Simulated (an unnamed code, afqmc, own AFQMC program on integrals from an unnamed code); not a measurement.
Timings for VH2O2Cl: PBE, CCSD(T) and more

VH2O2Cl has 6 atoms, and is taken here as neutral and with spin multiplicity 3, which need not be its ground state. A run at the CCSD(T)/def2-QZVPP level (337 basis functions) finished in 3.8 min in the unnamed code, on one NVIDIA H100 GPU and 1 thread of an AMD EPYC 7R13 (Zen 3).

Neighbour distances: V–Cl 2.21 Å, V–O 1.73 to 1.75 Å, O–H 0.96 Å. Single points, run with the unnamed code. Settings: unrestricted. Hardware for each run: one NVIDIA H100 GPU and 1 thread of an AMD EPYC 7R13 (Zen 3).

Method   Basis                       Energy (hartree)  Correlation energy (hartree)  Wall time  Notes
PBE      def2-TZVP (156 functions)   −1555.51337       –                             7.5 s
r²SCAN   def2-TZVP (156 functions)   −1555.95112       –                             8.5 s
B3LYP    def2-TZVP (156 functions)   −1556.10972       –                             10 s
PBE0     def2-TZVP (156 functions)   −1555.54986       –                             12 s
ωB97M-V  def2-TZVP (156 functions)   −1555.93410       –                             18 s
B2PLYP   def2-TZVP (156 functions)   −1555.57835       –                             5.5 s      16 frozen orbitals
CCSD(T)  def2-TZVPP (196 functions)  −1554.37475       −0.86248                      34 s       16 frozen orbitals
CCSD(T)  def2-QZVPP (337 functions)  −1554.47841       −0.92807                      3.8 min    16 frozen orbitals

No ratio to PBE/def2-TZVP is drawn for the higher levels, because of different settings or searches for a lower state.

The geometry is the same as above. Single point, computed with afqmc (an in-house AFQMC program). Settings: def2-SVP (87 functions); unrestricted; 26 correlated electrons; integrals made beforehand; AFQMC/CISD (phaseless, with the CISD trial state; statistical error 0.29 millihartree). Result: energy −1553.68185 hartree.

The CCSD(T)/def2-QZVPP run was launched with:
    dft run in.yaml --threads 1 --pin off --events-out ev --progress --plain --max-ram 16896MiB --backend cuda --devices 0, --max-vram 18GiB

Each time is the wall time of a single run on a shared host, where other jobs can slow it. Other jobs may have used the GPU too. The unnamed code was a development build of December 2026, and later builds may differ in speed. Unless noted, its times include a search for a lower state from other starts. The results hold for the settings shown, and need not be converged.
